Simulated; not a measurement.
# C6H6Cl2O at 2 levels of theory: results, times and hardware

C6H6Cl2O (SMILES C=CC1=CC(Cl)(Cl)CO1) has 15 atoms, and is taken here as neutral and with spin multiplicity 1. A run at the r²SCAN-D4/def2-SVP level (164 basis functions) needed 2.5 s, on 4 threads of an Arm Neoverse V2. Every run below took under ten seconds.

Neighbour distances: C–Cl 1.80 Å, C–O 1.36 to 1.42 Å, C–C 1.33 to 1.54 Å, C–H 1.07 to 1.09 Å. Single points, run with an electronic-structure code. Each one ran with 4 threads of an Arm Neoverse V2.

| Method | Basis | Energy (hartree) | Wall time | Notes |
| --- | --- | --- | --- | --- |
| r²SCAN-D4 | def2-SVP (164 functions) | −1227.08119 | 2.5 s | no search from other starts |
| HF | STO-3G (59 functions) | −1210.87404 | 0.26 s |  |

No cost ratio is given, since the runs differ in settings.

The r²SCAN-D4/def2-SVP run was launched with `dft run input.yaml --threads 4 --pin off --max-ram 7830MiB --events-out events.jsonl --progress --plain --runs-dir runs`.

Each time is the wall time of a single run on a shared host, where other jobs can slow it. The program was a development build of December 2026, and later builds may differ in speed. Unless noted, its times include a search for a lower state from other starts. Results belong to these settings; their convergence is not shown here.
